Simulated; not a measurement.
# CH5BSi at 6 levels of theory: results, times and hardware

CH5BSi has 8 atoms, and is taken here as neutral and with spin multiplicity 1. A run at the CCSD(T)/def2-TZVPP level (174 basis functions) needed 18 s, on 2 threads of an Arm Neoverse V1. Every run below took under a minute.

Neighbour distances include: Si–C 1.71 Å, B–C 1.51 Å, Si–H 1.48 Å, C–H 1.09 Å. Single points, run with an electronic-structure code. Settings: def2-TZVPP (174 functions). Each one ran with 2 threads of an Arm Neoverse V1.

| Method | Energy (hartree) | Correlation energy (hartree) | HOMO–LUMO gap (eV) | Wall time | Notes |
| --- | --- | --- | --- | --- | --- |
| PBE-D4 | −355.16796 | – | – | 1.6 s |  |
| r²SCAN-D4 | −355.34734 | – | – | 2.9 s |  |
| B3LYP-D4 | −355.46308 | – | – | 2.1 s |  |
| PBE0-D4 | −355.20942 | – | 5.12 | 2.0 s |  |
| ωB97M-V | −355.35406 | – | – | 6.5 s |  |
| CCSD(T) | −354.81019 | −0.44597 | – | 18 s | 7 frozen orbitals |

On like hardware and at like settings, r²SCAN-D4 took about 1.9 times as long as PBE-D4, ωB97M-V about 4.2 times and CCSD(T) about 11 times.

The CCSD(T) run was launched with `dft run in.yaml --threads 2 --pin off --events-out ev --progress --plain --max-ram 4352MiB`.

Each time is the wall time of a single run on a host shared with other jobs, which makes it rough. The times of the program are those of a development build of December 2026. Unless noted, its times include a search for a lower state from other starts. Results belong to these settings; their convergence is not shown here.
